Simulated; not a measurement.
The cost of calculations on C3H7BrOSi

C3H7BrOSi (SMILES Br[SiH]1CCCO1) has 13 atoms, and is taken here as neutral and with spin multiplicity 1. A run at the CCSD(T)/def2-SVP level (141 basis functions) finished in 26 s, on 4 threads of an Arm Neoverse V1. Every run below took under a minute.

Neighbour distances include: Si–Br 2.24 Å, Si–O 1.67 Å, Si–C 1.88 Å, C–O 1.43 Å. Single points, run with an electronic-structure code. Hardware for each run: 4 threads of an Arm Neoverse V1.

Method   Basis                       Energy (hartree)  Correlation energy (hartree)  Wall time  Notes
MP2      def2-TZVPP (312 functions)  −3055.21406       −1.13674                      8.4 s      18 frozen orbitals
CCSD(T)  def2-SVP (141 functions)    −3054.43290       −1.00127                      26 s       18 frozen orbitals

No ratio is drawn from the two times, since the runs differ in settings.

Another geometry was used too. Neighbour distances include: Si–Br 2.20 Å, Si–O 1.62 Å, Si–C 1.90 Å, C–O 1.41 Å. Single point, run with an electronic-structure code. Settings: def2-SVP (141 functions); no search from other starts. r²SCAN-D4 took 1.8 s on 4 threads of an Arm Neoverse V1. Result: energy −3056.80122 hartree.

The CCSD(T)/def2-SVP run was launched with:
    dft run input.yaml --threads 4 --pin off --max-ram 7830MiB --events-out events.jsonl --progress --plain --runs-dir runs

Each time is the wall time of a single run on a host shared with other jobs, which makes it rough. The times of the program are those of a development build of December 2026. Unless noted, its times include a search for a lower state from other starts. Results belong to these settings; their convergence is not shown here.
